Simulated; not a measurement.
# C5H7FO2Si: results and run times by method

C5H7FO2Si (SMILES F[SiH2]OC1C=COC=C1) has 16 atoms, and is taken here as neutral and with spin multiplicity 1. A run at the CCSD(T)/def2-SVP level (165 basis functions) needed 76 s, on 4 threads of an Arm Neoverse V1. Every run below took under five minutes.

Neighbour distances include: Si–F 1.63 Å, Si–O 1.65 Å, C–O 1.36 to 1.45 Å, C–C 1.34 to 1.50 Å. Single points, run with an electronic-structure code. Each run used 4 threads of an Arm Neoverse V1.
- MP2 (def2-TZVPP, 388 functions; 13 frozen orbitals): 16 s; energy −733.39290 hartree, correlation energy −1.62358 hartree
- CCSD(T) (def2-SVP, 165 functions; 13 frozen orbitals): 76 s; energy −732.52753 hartree, correlation energy −1.39581 hartree

No ratio is drawn from the two times, since the runs differ in settings.

Another geometry was used too. Neighbour distances include: Si–F 1.61 Å, Si–O 1.60 Å, C–O 1.36 to 1.43 Å, C–C 1.33 to 1.50 Å. Single point, run with an electronic-structure code. Settings: def2-SVP (165 functions); no search from other starts. r²SCAN-D4 took 2.2 s on 4 threads of an Arm Neoverse V1. Result: energy −733.88738 hartree.

The CCSD(T)/def2-SVP run was launched with `dft run input.yaml --threads 4 --pin off --max-ram 7830MiB --events-out events.jsonl --progress --plain --runs-dir runs`.

Times are wall-clock times, each measured once on a shared host, where other jobs can slow it. The program was a development build of December 2026, and later builds may differ in speed. Unless noted, its times include a search for a lower state from other starts. Results belong to these settings; their convergence is not shown here.
